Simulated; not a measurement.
# The cost of calculations on C5H8O

C5H8O (SMILES C=CC1(C)CO1) has 14 atoms, and is taken here as neutral and with spin multiplicity 1. A run at the CCSD(T)/def2-TZVPP level (298 basis functions) needed 7.9 min, on 4 threads of an Intel Xeon Platinum 8375C (Ice Lake).

Neighbour distances: C–O 1.42 to 1.43 Å, C–C 1.32 to 1.50 Å, C–H 1.08 to 1.09 Å. Single points, computed with an electronic-structure code. Each one ran with 4 threads of an Intel Xeon Platinum 8375C (Ice Lake).

| Method | Basis | Energy (hartree) | Correlation energy (hartree) | HOMO–LUMO gap (eV) | Dipole (D) | Wall time | Notes |
| --- | --- | --- | --- | --- | --- | --- | --- |
| PBE-D4 | def2-TZVPP (298 functions) | −270.27520 | – | 4.97 | 1.72 | 2.6 s | also forces |
| r²SCAN-D4 | def2-TZVPP (298 functions) | −270.45459 | – | 5.54 | 1.80 | 4.1 s | also forces |
| B3LYP-D4 | def2-TZVPP (298 functions) | −270.63323 | – | 7.14 | 1.89 | 4.7 s | also forces |
| PBE0-D4 | def2-TZVPP (298 functions) | −270.29839 | – | 7.65 | – | 3.0 s |  |
| ωB97X-V | def2-TZVPP (298 functions) | −270.53109 | – | 12.35 | – | 7.0 s |  |
| B2PLYP | def2-TZVPP (298 functions) | −270.37785 | – | – | – | 6.0 s | 6 frozen orbitals |
| MP2 | def2-QZVPP (582 functions) | −270.04289 | −1.13389 | – | – | 26 s | 6 frozen orbitals |
| CCSD(T) | def2-TZVPP (298 functions) | −270.04883 | −1.15211 | – | – | 7.9 min | 6 frozen orbitals |

At the same numerical settings on the same kind of machine, r²SCAN-D4/def2-TZVPP took about 1.6 times as long as PBE-D4/def2-TZVPP, and B3LYP-D4/def2-TZVPP about 1.8 times. No ratio to PBE-D4/def2-TZVPP is drawn for the other higher levels, since the runs differ in settings.

The CCSD(T)/def2-TZVPP run was launched with `dft run in.yaml --threads 4 --pin off --events-out ev --progress --plain --max-ram 10444MiB`.

Each time is the wall time of a single run on a host shared with other jobs, which makes it rough. The times of the program are those of a development build of December 2026. Unless noted, its times include a search for a lower state from other starts. Results belong to these settings; their convergence is not shown here.
